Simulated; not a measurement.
# Hf2SF6: results and run times by method

Hf2SF6 has 9 atoms, and is taken here with a charge of +1 and with spin multiplicity 2. A run at the PBE-QIDH/def2-TZVP level (303 basis functions) needed 33 s, on 4 threads of an Arm Neoverse V1, building on an earlier run. Every run below took under a minute.

Neighbour distances: Hf–Hf 3.47 Å, Hf–S 2.38 to 2.53 Å, Hf–F 1.91 to 2.44 Å. Single points, computed with an electronic-structure code. Settings: def2-TZVP (303 functions); unrestricted; no search from other starts; core potential. Each run used 4 threads of an Arm Neoverse V1.

| Method | Energy (hartree) | Wall time | Notes |
| --- | --- | --- | --- |
| PBE-D4 | −1093.16136 | 11 s | started from an earlier run |
| PBE0-D4 | −1093.09671 | 31 s |  |
| PBE-QIDH | −1092.74836 | 33 s | 11 frozen orbitals; started from an earlier run |

No ratio to PBE-D4 is drawn for PBE0-D4 or PBE-QIDH, because of different settings or a start from an earlier run.

The PBE-QIDH run was launched with `dft run in.yaml --threads 4 --pin off --events-out ev --progress --plain --max-ram 4787MiB`.

Times are wall-clock times, each measured once on a host shared with other jobs, which makes it rough. The times of the program are those of a development build of December 2026. The results hold for the settings shown, and need not be converged.
